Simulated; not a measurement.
# Timings for C2H6F2O2Zr: PBE, CCSD(T) and more

C2H6F2O2Zr has 13 atoms, and is taken here with a charge of +1 and with spin multiplicity 2. A run at the CCSD(T)/def2-SVP level (145 basis functions) took 5.5 min, on 4 threads of an Arm Neoverse V2, building on an earlier run. Every run below took under ten minutes.

Neighbour distances: Zr–F 1.93 Å, Zr–O 1.92 Å, C–O 1.39 Å, C–H 1.10 Å. Single points, run with an electronic-structure code. Settings: unrestricted; no search from other starts; core potential. Each one ran with 4 threads of an Arm Neoverse V2.

| Method | Basis | Energy (hartree) | Correlation energy (hartree) | Wall time | Notes |
| --- | --- | --- | --- | --- | --- |
| PBE-D4 | def2-TZVP (262 functions) | −476.69905 | – | 14 s | started from an earlier run |
| HSE06-D4 | def2-TZVP (262 functions) | −476.63208 | – | 20 s | started from an earlier run |
| PBE0-D4 | def2-TZVP (262 functions) | −476.65202 | – | 26 s |  |
| CCSD(T) | def2-SVP (145 functions) | −475.27106 | −1.32197 | 5.5 min | 6 frozen orbitals; started from an earlier run |

No ratio to PBE-D4/def2-TZVP is drawn for HSE06-D4/def2-TZVP, PBE0-D4/def2-TZVP or CCSD(T)/def2-SVP, because of different settings or a start from an earlier run.

The CCSD(T)/def2-SVP run was launched with `dft run in.yaml --threads 4 --pin off --events-out ev --progress --plain --max-ram 4787MiB`.

Each time is the wall time of a single run on a shared host, where other jobs can slow it. The times of the program are those of a development build of December 2026. The results hold for the settings shown, and need not be converged.
